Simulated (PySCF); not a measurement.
# How long does PBE0 take for C2HAuF?

C2HAuF (SMILES C#CF.[Au+]) has 5 atoms, and is taken here with a charge of +1 and with spin multiplicity 1. A run at the PBE0-D3(BJ)/def2-TZVP level (139 basis functions) needed 6.4 s in PySCF, on 1 thread of an Arm Neoverse N1. Every run below took under a minute.

Neighbour distances: C–F 1.30 Å, C–C 1.20 Å, C–H 1.08 Å. No bond of normal length joins C2HF and Au, which come within 2.44 Å. Single points, computed with PySCF 2.14.0 (with in-house routines). Settings: def2-TZVP (139 functions); density fitting; core potential. Each run used 1 thread of an Arm Neoverse N1.
- PBE-D3(BJ): 19 s; energy −311.84793 hartree, HOMO–LUMO gap 0.41 eV
- M06-L: 22 s; energy −312.07188 hartree, HOMO–LUMO gap 0.70 eV
- BHandHLYP: 5.7 s; energy −311.79218 hartree, HOMO–LUMO gap 3.86 eV
- CAM-B3LYP-D3(BJ): 7.9 s; energy −311.89138 hartree, HOMO–LUMO gap 4.15 eV
- PBE0-D3(BJ): 6.4 s; energy −311.80525 hartree, HOMO–LUMO gap 1.90 eV

On like hardware and at like settings, CAM-B3LYP-D3(BJ) took about 0.43 times as long as PBE-D3(BJ). A ratio under one can come from fewer iterations or a quieter host. No ratio to PBE-D3(BJ) is drawn for M06-L or PBE0-D3(BJ), because of different settings or possibly different loads on the hosts.

Each time is the wall time of a single run on a host shared with other jobs, which makes it rough. The results hold for the settings shown, and need not be converged.
